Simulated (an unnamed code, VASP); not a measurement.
How long does r²SCAN take for AuSbCl4?

The system is a crystal of composition AuSbCl4. A relaxation of cell and atoms at the r²SCAN+rVV10 level (6 atoms, 6×6×6 k mesh) needed 37 min in VASP, with 1 MPI rank on an Intel Xeon.

Starting cell: 6 atoms, space group F-43m, edges of 5.611 Å, angles of 60°, 20.81 Å³ per atom. Relaxation of cell and atoms, run with VASP 6.6.1. Settings: plane waves to 550 eV with PAW (Au, Cl, Sb); a 6×6×6 k mesh; no spin polarisation. r²SCAN+rVV10 took 37 min with 1 MPI rank on an Intel Xeon. Result: relaxed volume 22.07 Å³/atom, no gap.

The time of r²SCAN+rVV10 includes a first relaxation with PBE, which took 6.8 min.

Starting cell: 6 atoms, space group P1, edges of 5.552, 5.635 and 5.656 Å, angles of 61.1°, 59.6° and 60.5°, 21.04 Å³ per atom. Relaxation of cell and atoms, run with the unnamed code. Settings: plane waves to 420 eV with PAW; a 4×4×4 k mesh; no spin polarisation; PBEsol. Result: relaxed volume 30.48 Å³/atom, gap 2.17 eV.

Each step of the r²SCAN+rVV10 run was launched with:
    mpirun -np 1 vasp_std > vasp.out

Times are wall-clock times, each measured once on a shared host, where other jobs can slow it. Gaps are read on the k mesh, which can miss the band edges. Results belong to these settings; their convergence is not shown here.
